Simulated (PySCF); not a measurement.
# What B97-2 and PBE0 cost for C2H2ClS

C2H2ClS (SMILES [S-]C=CCl) has 6 atoms, and is taken here with a charge of −1 and with spin multiplicity 1. A TDDFT calculation at the PBE0/def2-SVPD level (110 basis functions) needed 5.7 s in PySCF, on 1 thread of an Arm Neoverse V1.

Neighbour distances: C–Cl 1.74 Å, C–S 1.69 Å, C–C 1.34 Å, C–H 1.08 to 1.09 Å. TDDFT calculations with polarisability, run with PySCF 2.14.0 (with in-house routines). Settings: density fitting. Each one ran with 1 thread of an Arm Neoverse V1.

| Method | Basis | Lowest singlet excitation (eV) | HOMO–LUMO gap (eV) | Wall time | Notes |
| --- | --- | --- | --- | --- | --- |
| B97-2 | def2-TZVP (148 functions) | 4.11 | 5.29 | 5.3 s | 1 singlet and 2 triplets |
| PBE0 | def2-SVPD (110 functions) | 3.95 | 4.91 | 5.7 s | 6 singlets and 2 triplets; also fields on a grid |

No cost ratio is given, since the runs differ in settings.

Each time is the wall time of a single run on a shared host, where other jobs can slow it. Results belong to these settings; their convergence is not shown here.
